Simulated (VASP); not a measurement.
Sr4Ta2O9 at 2 levels of theory: results, times and hardware

The system is a periodic cell of composition Sr4Ta2O9. A run at the r²SCAN level (30 atoms, 5×5×2 k mesh) finished in 6.2 min in VASP, on one NVIDIA H100 GPU and 4 MPI ranks on an AMD EPYC 7R13 (Zen 3).

Cell: 30 atoms, space group P-3c1, edges of 5.946, 5.946 and 15.387 Å, angles of 90°, 90° and 120°, 15.70 Å³ per atom. Single points with forces, stress and field gradients, run with VASP 6.6.1. Settings: a 5×5×2 k mesh; no spin polarisation. Hardware for each run: one NVIDIA H100 GPU and 4 MPI ranks on an AMD EPYC 7R13 (Zen 3).

Method  Basis                          Gap (eV)  Pressure (GPa)  Largest force (eV/Å)  Wall time
PBE     PAW (O, Sr_sv, Ta_pv), 520 eV  4.14      0.1             0.057                 2.8 min
r²SCAN  PAW (O, Sr_sv, Ta_pv), 580 eV  4.64      −3.0            0.313                 6.2 min

No ratio is drawn from the two times, since the runs differ in settings. The time of r²SCAN includes a first step with PBE, which took 3.0 min. A busy host probably lengthened the runs of PBE and r²SCAN.

Each step of the r²SCAN run was launched with:
    mpirun -np 4 vasp_std > vasp.out

Times are wall-clock times, each measured once on a host shared with other jobs, which makes it rough. Other jobs may have used the GPU too. Gaps are read on the k mesh, which can miss the band edges. Results belong to these settings; their convergence is not shown here.
